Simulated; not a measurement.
# The cost of calculations on BAsH

BAsH has 3 atoms, and is taken here with a charge of +1 and with spin multiplicity 3, which need not be its ground state. A run at the CCSD(T)/def2-QZVPP level (176 basis functions) took 62 s, on 1 thread of an Arm Neoverse V1.

Neighbour distances: B–As 2.04 Å, B–H 1.20 Å. Single points, computed with an electronic-structure code. Settings: def2-QZVPP (176 functions). Each run used 1 thread of an Arm Neoverse V1.

| Method | Energy (hartree) | Correlation energy (hartree) | Wall time | Notes |
| --- | --- | --- | --- | --- |
| BLYP | −2261.00161 | – | 5.5 s | unrestricted |
| PBE | −2260.57380 | – | 5.5 s | unrestricted |
| B97M-V | −2260.54357 | – | 20 s | unrestricted |
| r²SCAN | −2260.91857 | – | 13 s | unrestricted |
| HF | −2259.14614 | – | 30 s | unrestricted |
| B3LYP | −2260.99687 | – | 8.0 s | unrestricted |
| PBE0 | −2260.63718 | – | 7.5 s | unrestricted |
| ωB97M-V | −2260.80854 | – | 23 s | unrestricted |
| B2PLYP | −2260.51169 | – | 17 s | 15 frozen orbitals; unrestricted |
| CCSD(T) | −2259.34781 | −0.20776 | 62 s | 15 frozen orbitals; restricted open-shell |

No ratio to PBE is drawn for the higher levels, because of different settings or searches for a lower state.

The CCSD(T) run was launched with `dft run in.yaml --threads 1 --pin off --events-out ev --progress --plain --max-ram 2393MiB`.

Times are wall-clock times, each measured once on a shared host, where other jobs can slow it. The program was a development build of December 2026, and later builds may differ in speed. Unless noted, its times include a search for a lower state from other starts. The results hold for the settings shown, and need not be converged.
